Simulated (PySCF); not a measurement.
# Timings for C6H12N: KT2 and PBE0

C6H12N (SMILES C=CC1CCC[NH2+]1) has 19 atoms, and is taken here with a charge of +1 and with spin multiplicity 1. A TDDFT calculation at the PBE0/def2-SVPD level (236 basis functions) needed 36 s in PySCF, on 1 thread of an Arm Neoverse V2.

Neighbour distances: C–N 1.48 to 1.50 Å, C–C 1.32 to 1.55 Å, N–H 1.02 to 1.03 Å, C–H 1.08 to 1.09 Å. TDDFT calculations with polarisability, computed with PySCF 2.14.0 (with in-house routines). Settings: density fitting. Each one ran with 1 thread of an Arm Neoverse V2.

| Method | Basis | Lowest singlet excitation (eV) | HOMO–LUMO gap (eV) | Wall time | Notes |
| --- | --- | --- | --- | --- | --- |
| KT2 | pcseg-1 (158 functions) | 5.81 | 5.73 | 21 s | 1 singlet and 2 triplets; Tamm–Dancoff |
| PBE0 | def2-SVPD (236 functions) | 6.68 | 7.79 | 36 s | 6 singlets and 2 triplets |

No ratio is drawn from the two times, since the runs differ in settings.

Times are wall-clock times, each measured once on a host shared with other jobs, which makes it rough. Results belong to these settings; their convergence is not shown here.
